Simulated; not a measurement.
# ZnAlSiH3O: results and run times by method

ZnAlSiH3O has 7 atoms, and is taken here as neutral and with spin multiplicity 1. A run at the r²SCAN-D4/def2-SVP level (96 basis functions) took 1.9 s, on 1 thread of an Intel Xeon 6975P-C (Granite Rapids). Every run below took under ten seconds.

Neighbour distances include: Zn–Al 2.57 Å, Al–Si 2.57 Å, Si–O 1.53 Å, Al–O 2.01 Å. Single points, run with an electronic-structure code. Hardware for each run: 1 thread of an Intel Xeon 6975P-C (Granite Rapids).

| Method | Basis | Energy (hartree) | HOMO–LUMO gap (eV) | Wall time | Notes |
| --- | --- | --- | --- | --- | --- |
| r²SCAN-D4 | def2-SVP (96 functions) | −2387.71935 | 1.40 | 1.9 s | no search from other starts |
| HF | STO-3G (44 functions) | −2357.31832 | – | 1.3 s |  |

No cost ratio is given, since the runs differ in settings.

The r²SCAN-D4/def2-SVP run was launched with `dft run input.yaml --threads 1 --pin off --max-ram 2610MiB --events-out events.jsonl --progress --plain --runs-dir runs`.

Times are wall-clock times, each measured once on a host shared with other jobs, which makes it rough. The program was a development build of December 2026, and later builds may differ in speed. Unless noted, its times include a search for a lower state from other starts. Results belong to these settings; their convergence is not shown here.
